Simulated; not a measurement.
Si100C100 at 2 levels of theory: results, times and hardware

The system is a supercell of composition Si100C100. A run at the HSE06 level (200 atoms, 1×1×1 k mesh) needed 4.5 min, on 8 threads of an Intel Xeon 6975P-C (Granite Rapids).

Cell: 200 atoms, edges of 15.395, 15.395 and 10.082 Å, angles of 90°, 90° and 120°, 10.35 Å³ per atom. Single points with forces and field gradients, computed with an electronic-structure code. Settings: plane waves to 450 eV with PAW (an earlier set); a 1×1×1 k mesh; no spin polarisation. Each run used 8 threads of an Intel Xeon 6975P-C (Granite Rapids).

Method  Gap (eV)  Largest force (eV/Å)  Wall time
PBE     2.54      0.182                 9.1 s
HSE06   3.49      0.195                 4.5 min

At the same numerical settings on the same kind of machine, HSE06 took about 30 times as long as PBE. From PBE to HSE06 the gap goes from 2.54 to 3.49 eV.

The HSE06 run was launched with:
    dft run input.yaml --threads 8 --pin off --max-ram 22528MiB --backend cpu --events-out ev --progress --plain --runs-dir out

Each time is the wall time of a single run on a host shared with other jobs, which makes it rough. The times of the program are those of a development build of December 2026. Gaps lie between the cell's highest filled and lowest empty level on the k mesh. The results hold for the settings shown, and need not be converged.
